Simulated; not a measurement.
# How long does RPA@PBE take for K7O3?

K7O3 has 10 atoms, and is taken here with a charge of +1 and with spin multiplicity 1. A run at the RPA@PBE/def2-TZVP level (324 basis functions) finished in 34 s, on 4 threads of an Arm Neoverse V1, building on an earlier run. Every run below took under a minute.

Neighbour distances: K–K 3.82 to 5.02 Å, K–O 2.53 to 3.33 Å, O–O 1.47 Å. Single points, computed with an electronic-structure code. Settings: no search from other starts. Hardware for each run: 4 threads of an Arm Neoverse V1.

| Method | Basis | Energy (hartree) | Correlation energy (hartree) | HOMO–LUMO gap (eV) | Wall time | Notes |
| --- | --- | --- | --- | --- | --- | --- |
| PBE-D4 | def2-TZVP (324 functions) | −4423.38826 | – | 0.88 | 15 s | started from an earlier run; also forces |
| r²SCAN-D4 | def2-TZVP (324 functions) | −4424.75057 | – | 1.00 | 29 s | started from an earlier run |
| HF | STO-3G (106 functions) | −4373.16744 | – | 5.24 | 1.1 s |  |
| B3LYP-D4 | def2-TZVP (324 functions) | −4425.22432 | – | 1.49 | 27 s | started from an earlier run |
| PBE0-D4 | def2-TZVP (324 functions) | −4423.68823 | – | 1.69 | 32 s | started from an earlier run |
| r²SCANh-D4 | def2-TZVP (324 functions) | −4424.73275 | – | 1.30 | 41 s | started from an earlier run |
| RPA@PBE | def2-TZVP (324 functions) | −4421.44775 | −2.93721 | – | 34 s | 38 frozen orbitals; started from an earlier run |

No ratio to PBE-D4/def2-TZVP is drawn for the higher levels, since the runs differ in settings.

The RPA@PBE/def2-TZVP run was launched with `dft run in.yaml --threads 4 --pin off --events-out ev --progress --plain --max-ram 4787MiB`.

Times are wall-clock times, each measured once on a host shared with other jobs, which makes it rough. The program was a development build of December 2026, and later builds may differ in speed. Results belong to these settings; their convergence is not shown here.
